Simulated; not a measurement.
What PBE and HSE06 cost for AlSi30

The system is a supercell of composition AlSi30. A run at the HSE06 level (31 atoms, 1×1×1 shifted k mesh) finished in 58 s, on one NVIDIA H100 GPU and 2 threads of an AMD EPYC 7R13 (Zen 3), building on an earlier run.

Cell: 31 atoms, edges of 9.474 Å, angles of 109.5°, 21.12 Å³ per atom. Single points with forces, run with an electronic-structure code. Settings: a 1×1×1 shifted k mesh; spin-polarised; total moment held. Each one ran with one NVIDIA H100 GPU and 2 threads of an AMD EPYC 7R13 (Zen 3).

Method  Basis                         Gap (eV)  Largest force (eV/Å)  Net moment (μB)  Wall time  Notes
LDA     PAW (an earlier set), 420 eV  0.05      0.115                 1.00             18 s
PBE     PAW (an earlier set), 550 eV  0.10      0.005                 1.00             7.7 s
r²SCAN  PAW (an earlier set), 500 eV  0.24      0.164                 1.00             24 s
HSE06   PAW (an earlier set), 420 eV  –         0.167                 –                58 s       started from an earlier run; also populations, field gradients and analysis of states

No ratio to PBE is drawn for r²SCAN or HSE06, since the runs differ in settings. At one k point in this cell, the results of HSE06 may be off.

Times are wall-clock times, each measured once on a host shared with other jobs, which makes it rough. Other jobs may have used the GPU too. The program was a development build of December 2026, and later builds may differ in speed. With spin, its times can include a search for a lower state. Gaps lie between the cell's highest filled and lowest empty level on the k mesh. The 1×1×1 mesh is coarse, and a denser one would cost more. The results hold for the settings shown, and need not be converged.
